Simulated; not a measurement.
# How long does r²SCAN take for ZnSn2N3?

The system is a crystal of composition ZnSn2N3. A run at the r²SCAN level (12 atoms, 6×6×6 k mesh) finished in 49 s, on 1 thread of an AMD EPYC 9R45 (Zen 5). Every run below took under five minutes.

Cell: 12 atoms, space group Cmc2_1, edges of 6.014, 6.014 and 5.770 Å, angles of 90°, 90° and 60°, 15.07 Å³ per atom. Single points with forces and stress, run with an electronic-structure code. Settings: a 6×6×6 k mesh; no spin polarisation. Hardware for each run: 1 thread of an AMD EPYC 9R45 (Zen 5).

| Method | Basis | Gap (eV) | Pressure (GPa) | Largest force (eV/Å) | Wall time | Notes |
| --- | --- | --- | --- | --- | --- | --- |
| PBE | PAW, 420 eV | none | 0.0 | 0.005 | 2.7 min | also bands on a path, DOS, populations and fields on a grid |
| r²SCAN | PAW, 500 eV | none | −4.2 | 0.139 | 49 s |  |

No ratio is drawn from the two times, since the runs differ in settings.

The r²SCAN run was launched with `dft run input.yaml --threads 1 --pin off --max-ram 2560MiB --backend cpu --events-out ev --progress --plain --runs-dir out`.

Each time is the wall time of a single run on a shared host, where other jobs can slow it. The program was a development build of December 2026, and later builds may differ in speed. The results hold for the settings shown, and need not be converged.
